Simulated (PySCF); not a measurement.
# C5H5ClFNO at 2 levels of theory: results, times and hardware

C5H5ClFNO (SMILES N#CCOC(=CF)CCl) has 14 atoms, and is taken here as neutral and with spin multiplicity 1. A TDDFT calculation at the PBE0/def2-SVPD level (233 basis functions) finished in 56 s in PySCF, on 1 thread of an Arm Neoverse V2.

Neighbour distances include: C–Cl 1.79 Å, C–F 1.35 Å, C–O 1.36 to 1.42 Å, C–N 1.14 Å. TDDFT calculations with polarisability, computed with PySCF 2.14.0 (with in-house routines). Settings: density fitting.
- CAM-B3LYP (pcseg-1, 155 functions; 1 singlet): 25 s on 1 thread of an Arm Neoverse V1; lowest singlet excitation 6.23 eV, HOMO–LUMO gap 9.17 eV
- PBE0 (def2-SVPD, 233 functions; 6 singlets and 2 triplets; also fields on a grid): 56 s on 1 thread of an Arm Neoverse V2; lowest singlet excitation 5.69 eV, HOMO–LUMO gap 6.65 eV

No ratio is drawn from the two times, since the runs differ in hardware and settings.

Each time is the wall time of a single run on a shared host, where other jobs can slow it. The results hold for the settings shown, and need not be converged.
